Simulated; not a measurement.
# How long does r²SCAN take for YMn2GeSi?

The system is a crystal of composition YMn2GeSi. A run at the r²SCAN level (5 atoms, 10×10×10 k mesh) needed 4.7 min, on 2 threads of an Intel Xeon at 2.5 GHz (Skylake/Cascade Lake). Every run below took under five minutes.

Cell: 5 atoms, space group I4mm, edges of 3.907, 3.907 and 6.000 Å, angles of 109°, 109° and 90°, 16.26 Å³ per atom. Single points with forces, stress, Bader charges, populations and fields on a grid, run with an electronic-structure code. Settings: plane waves to 500 eV with PAW; a 10×10×10 k mesh; spin-polarised. Hardware for each run: 2 threads of an Intel Xeon at 2.5 GHz (Skylake/Cascade Lake).

| Method | Gap (eV) | Pressure (GPa) | Largest force (eV/Å) | Net moment (μB) | Wall time |
| --- | --- | --- | --- | --- | --- |
| PBEsol | none | −5.4 | 0.323 | 3.74 | 3.2 min |
| r²SCAN | none | 0.6 | 0.378 | 4.54 | 4.7 min |

No cost ratio is given, since the runs differ in settings.

The r²SCAN run was launched with `dft run input.yaml --threads 2 --pin off --max-ram 4096MiB --backend cpu --events-out ev --progress --plain --runs-dir out`.

Each time is the wall time of a single run on a host shared with other jobs, which makes it rough. The times of the program are those of a development build of December 2026. With spin, its times can include a search for a lower state. Some runs may not have reached the lowest state. The results hold for the settings shown, and need not be converged.
